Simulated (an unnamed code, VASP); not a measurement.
# What PBE and r²SCAN cost for NiSe2

The system is a crystal of composition NiSe2. A run at the r²SCAN level (6 atoms, 9×7×6 k mesh) finished in 15 min in VASP, with 1 MPI rank on an AMD EPYC (Zen 5).

Cell: 6 atoms, space group Pnnm, edges of 4.941, 6.048 and 3.686 Å, angles of 90°, 18.36 Å³ per atom. Single points, run with the unnamed code. Settings: plane waves to 600 eV with PAW; a 6×6×9 k mesh; spin-polarised.
- PBE: no gap
- PBEsol: no gap

Another cell: 6 atoms, space group Pnnm, edges of 3.572, 4.956 and 5.810 Å, angles of 90°, 17.14 Å³ per atom. Single point with forces and stress, computed with VASP 6.6.1. Settings: plane waves to 660 eV with PAW (Ni, Se); a 9×7×6 k mesh; no spin polarisation. r²SCAN took 15 min with 1 MPI rank on an AMD EPYC (Zen 5). Result: no gap, pressure 4.0 GPa, largest force 0.474 eV/Å.

The time of r²SCAN includes a first step with PBE, which took 3.7 min.

Each step of the r²SCAN run was launched with `mpirun -np 1 vasp_std > vasp.out`.

Times are wall-clock times, each measured once on a host shared with other jobs, which makes it rough. Some runs may not have reached the lowest state. The results hold for the settings shown, and need not be converged.
